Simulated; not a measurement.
Ga15AlN16: results and run times by method

The system is a periodic cell of composition Ga15AlN16. A run at the HSE06 level (96 atoms, 1×1×1 k mesh) finished in 74 s, on one NVIDIA H100 GPU and 4 threads of an AMD EPYC 7R13 (Zen 3).

Cell: 96 atoms, space group Pm, edges of 9.532, 11.009 and 10.350 Å, angles of 90°, 11.31 Å³ per atom. Single point with forces, populations and analysis of states, run with an electronic-structure code. Settings: plane waves to 420 eV with PAW; a 1×1×1 k mesh; no spin polarisation. HSE06 took 74 s on one NVIDIA H100 GPU and 4 threads of an AMD EPYC 7R13 (Zen 3). Result: gap 3.36 eV, largest force 0.100 eV/Å.

Starting cell: 96 atoms, edges of 9.536, 11.011 and 10.347 Å, angles of 90°, 11.32 Å³ per atom. Relaxation of the atoms and part of the cell, run with an electronic-structure code. Further output: populations. Settings: plane waves to 420 eV with PAW; a 1×1×1 shifted k mesh; no spin polarisation; symmetry off. PBEsol took 11 s on one NVIDIA H100 GPU and 4 threads of an AMD EPYC 7R13 (Zen 3). Result: relaxed volume 11.31 Å³/atom, gap 3.10 eV.

The HSE06 run was launched with:
    dft run in.yaml --threads 4 --pin off --max-ram 42750MiB --runs-dir r --events-out ev --progress --plain --backend cuda --devices 0, --max-vram 37GiB

Times are wall-clock times, each measured once on a shared host, where other jobs can slow it. Other jobs may have used the GPU too. The times of the program are those of a development build of December 2026. Gaps are read on the k mesh, which can miss the band edges. Results belong to these settings; their convergence is not shown here.
